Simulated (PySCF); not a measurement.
CH4BNP2 at 4 levels of theory: results, times and hardware

CH4BNP2 (SMILES N#CB(P)P) has 9 atoms, and is taken here as neutral and with spin multiplicity 1. An NMR calculation at the B3LYP/pcSseg-2 level (250 basis functions) finished in 25 s in PySCF, on 1 thread of an Arm Neoverse V1. Every run below took under a minute.

Neighbour distances: B–P 1.89 Å, C–N 1.16 Å, B–C 1.53 Å, P–H 1.42 Å. NMR calculations, computed with PySCF 2.14.0 (with in-house routines). Settings: pcSseg-2 (250 functions); density fitting.

Method  Mean C shielding (ppm)  Mean H shielding (ppm)  HOMO–LUMO gap (eV)  Wall time  Hardware
BP86    45.4                    27.29                   2.89                33 s       1 thread, Arm Neoverse V1
PBE     44.8                    27.20                   2.88                34 s       1 thread, Arm Neoverse V1
B3LYP   48.0                    27.65                   4.34                25 s       1 thread, Arm Neoverse V1
PBE0    52.0                    27.39                   4.70                34 s       1 thread, Arm Neoverse N1

At the same numerical settings on the same kind of machine, B3LYP took about 0.73 times as long as PBE. A ratio under one can come from fewer iterations or a quieter host. No ratio to PBE is drawn for PBE0, since the runs differ in hardware.

Each time is the wall time of a single run on a host shared with other jobs, which makes it rough. Results belong to these settings; their convergence is not shown here.
